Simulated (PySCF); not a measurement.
# C3H9Cl2GeN at 2 levels of theory: results, times and hardware

C3H9Cl2GeN (SMILES C[N](C)[GeH2][CH](Cl)Cl) has 16 atoms, and is taken here as neutral and with spin multiplicity 1. An NMR calculation at the PBE0/pcSseg-1 level (202 basis functions) took 29 s in PySCF, on 1 thread of an Arm Neoverse V2.

Neighbour distances include: Ge–N 1.82 Å, Ge–C 1.99 Å, C–Cl 1.78 Å, C–N 1.44 Å. TDDFT calculation with polarisability, run with PySCF 2.14.0 (with in-house routines). Settings: def2-SVPD (244 functions); density fitting; continuum solvent, chloroform. CAM-B3LYP (6 singlets) took 57 s on 1 thread of an Arm Neoverse V2. Result: lowest singlet excitation 5.46 eV, HOMO–LUMO gap 8.24 eV.

The geometry is the same as above. NMR calculation, run with PySCF 2.14.0 (with in-house routines). Settings: pcSseg-1 (202 functions); density fitting; continuum solvent, dimethylsulfoxide. PBE0 took 29 s on 1 thread of an Arm Neoverse V2. Result: mean C shielding 128.6 ppm, mean H shielding 27.63 ppm, HOMO–LUMO gap 6.02 eV.

Times are wall-clock times, each measured once on a shared host, where other jobs can slow it. Results belong to these settings; their convergence is not shown here.
